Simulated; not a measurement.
# What LDA and CCSD(T) cost for CH8AlBOSi

CH8AlBOSi (SMILES [CH3][Al]([SiH3])[BH]O) has 13 atoms, and is taken here as neutral and with spin multiplicity 1. A run at the CCSD(T)/def2-TZVPP level (289 basis functions) finished in 3.0 min, on 4 threads of an Intel Xeon Platinum 8375C (Ice Lake). Every run below took under five minutes.

Neighbour distances include: Al–Si 2.48 Å, Al–C 1.96 Å, Al–B 2.17 Å, B–O 1.35 Å. Single points, run with an electronic-structure code. Hardware for each run: 4 threads of an Intel Xeon Platinum 8375C (Ice Lake).

| Method | Basis | Energy (hartree) | Correlation energy (hartree) | HOMO–LUMO gap (eV) | Dipole (D) | Wall time | Notes |
| --- | --- | --- | --- | --- | --- | --- | --- |
| LDA | def2-TZVPP (289 functions) | −671.54384 | – | 2.28 | – | 1.5 s |  |
| BLYP-D4 | def2-TZVPP (289 functions) | −674.96655 | – | 2.43 | – | 2.3 s |  |
| B97M-V | def2-TZVPP (289 functions) | −674.86019 | – | 2.67 | – | 8.0 s |  |
| r²SCAN-D4 | def2-TZVPP (289 functions) | −674.86918 | – | 2.76 | 1.01 | 4.2 s | also forces |
| HSE06-D4 | def2-TZVPP (289 functions) | −674.58439 | – | 3.51 | – | 3.3 s |  |
| PBE0-D4 | def2-TZVPP (289 functions) | −674.60585 | – | 4.28 | – | 4.3 s |  |
| ωB97X-V | def2-TZVPP (289 functions) | −674.87707 | – | 8.49 | – | 9.0 s |  |
| B2PLYP | def2-TZVPP (289 functions) | −674.64758 | – | – | – | 7.5 s | 13 frozen orbitals |
| MP2 | def2-QZVPP (551 functions) | −673.81475 | −0.77451 | – | – | 54 s | 13 frozen orbitals |
| RPA@PBE | def2-TZVPP (289 functions) | −674.23424 | −1.27845 | – | – | 9.5 s | 13 frozen orbitals |
| CCSD(T) | def2-TZVPP (289 functions) | −673.83131 | −0.81370 | – | – | 3.0 min | 13 frozen orbitals |

At the same numerical settings on the same kind of machine, B2PLYP/def2-TZVPP took about 5.0 times as long as LDA/def2-TZVPP, RPA@PBE/def2-TZVPP about 6.3 times and CCSD(T)/def2-TZVPP about 120 times. No ratio to LDA/def2-TZVPP is drawn for r²SCAN-D4/def2-TZVPP or MP2/def2-QZVPP, since the runs differ in settings.

The CCSD(T)/def2-TZVPP run was launched with `dft run in.yaml --threads 4 --pin off --events-out ev --progress --plain --max-ram 10444MiB`.

Times are wall-clock times, each measured once on a host shared with other jobs, which makes it rough. The program was a development build of December 2026, and later builds may differ in speed. Unless noted, its times include a search for a lower state from other starts. Results belong to these settings; their convergence is not shown here.
